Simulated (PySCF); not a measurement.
# C5H7OP: results and run times by method

C5H7OP (SMILES O=P1(C2CC2)C=C1) has 14 atoms, and is taken here as neutral and with spin multiplicity 1. An NMR calculation at the PBE0/6-311+G(2d,p) level (239 basis functions) needed 31 s in PySCF, on 1 thread of an Arm Neoverse V2. Every run below took under five minutes.

Neighbour distances: P–O 1.47 Å, C–P 1.80 to 1.81 Å, C–C 1.34 to 1.50 Å, C–H 1.07 to 1.08 Å. NMR calculations, run with PySCF 2.14.0 (with in-house routines). Settings: density fitting.

| Method | Basis | Mean C shielding (ppm) | Mean H shielding (ppm) | HOMO–LUMO gap (eV) | Wall time | Hardware |
| --- | --- | --- | --- | --- | --- | --- |
| BLYP | ANO-RCC-VDZP (137 functions) | 111.5 | 28.32 | 4.38 | 80 s | 1 thread, Arm Neoverse V1 |
| PBE0 | 6-311+G(2d,p) (239 functions) | 115.0 | 28.62 | 6.51 | 31 s | 1 thread, Arm Neoverse V2 |

No ratio is drawn from the two times, since the runs differ in hardware and settings.

Times are wall-clock times, each measured once on a host shared with other jobs, which makes it rough. The results hold for the settings shown, and need not be converged.
